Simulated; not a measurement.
# H3OF: results and run times by method

H3OF (SMILES F.O) has 5 atoms, and is taken here as neutral and with spin multiplicity 1. A run at the CCSD(T)/def2-TZVPPD level (131 basis functions) needed 4.6 s, on 2 threads of an Intel Xeon Platinum 8375C (Ice Lake). Every run below took under ten seconds.

Neighbour distances: F–H 0.94 Å, O–H 0.96 Å. No bond of normal length joins H2O and HF, which come within 1.67 Å. Single points, computed with an electronic-structure code. Hardware for each run: 2 threads of an Intel Xeon Platinum 8375C (Ice Lake).

| Method | Basis | Energy (hartree) | Correlation energy (hartree) | HOMO–LUMO gap (eV) | Wall time | Notes |
| --- | --- | --- | --- | --- | --- | --- |
| PBE-D4 | def2-TZVPPD (131 functions) | −176.79573 | – | – | 0.55 s |  |
| revPBE-D4 | def2-TZVPPD (131 functions) | −176.91904 | – | – | 0.60 s |  |
| B97M-V | def2-TZVPPD (131 functions) | −176.90585 | – | – | 1.6 s |  |
| r²SCAN-D4 | def2-TZVPPD (131 functions) | −176.88953 | – | – | 0.95 s |  |
| HF | STO-3G (13 functions) | −173.54817 | – | – | 0.05 s |  |
| HSE06-D4 | def2-TZVPPD (131 functions) | −176.78718 | – | – | 0.75 s |  |
| PBE0-D4 | def2-TZVPPD (131 functions) | −176.79487 | – | 9.81 | 0.65 s |  |
| ωB97M-V | def2-TZVPPD (131 functions) | −176.91406 | – | – | 1.9 s |  |
| B2PLYP | def2-TZVPPD (131 functions) | −176.87094 | – | – | 1.2 s | 2 frozen orbitals |
| MP2 | def2-QZVPPD (231 functions) | −176.73176 | −0.58405 | – | 2.7 s | 2 frozen orbitals |
| CCSD(T) | def2-TZVPPD (131 functions) | −176.70264 | −0.56210 | – | 4.6 s | 2 frozen orbitals |

On like hardware and at like settings, ωB97M-V/def2-TZVPPD took about 1.1 times as long as B97M-V/def2-TZVPPD, B2PLYP/def2-TZVPPD about 0.76 times and CCSD(T)/def2-TZVPPD about 2.8 times. A ratio under one can come from fewer iterations or a quieter host. No ratio to B97M-V/def2-TZVPPD is drawn for HSE06-D4/def2-TZVPPD, PBE0-D4/def2-TZVPPD or MP2/def2-QZVPPD, because of different settings or a very short run.

The CCSD(T)/def2-TZVPPD run was launched with `dft run in.yaml --threads 2 --pin off --events-out ev --progress --plain --max-ram 5222MiB`.

Each time is the wall time of a single run on a shared host, where other jobs can slow it. The times of the program are those of a development build of December 2026. Unless noted, its times include a search for a lower state from other starts. The results hold for the settings shown, and need not be converged.
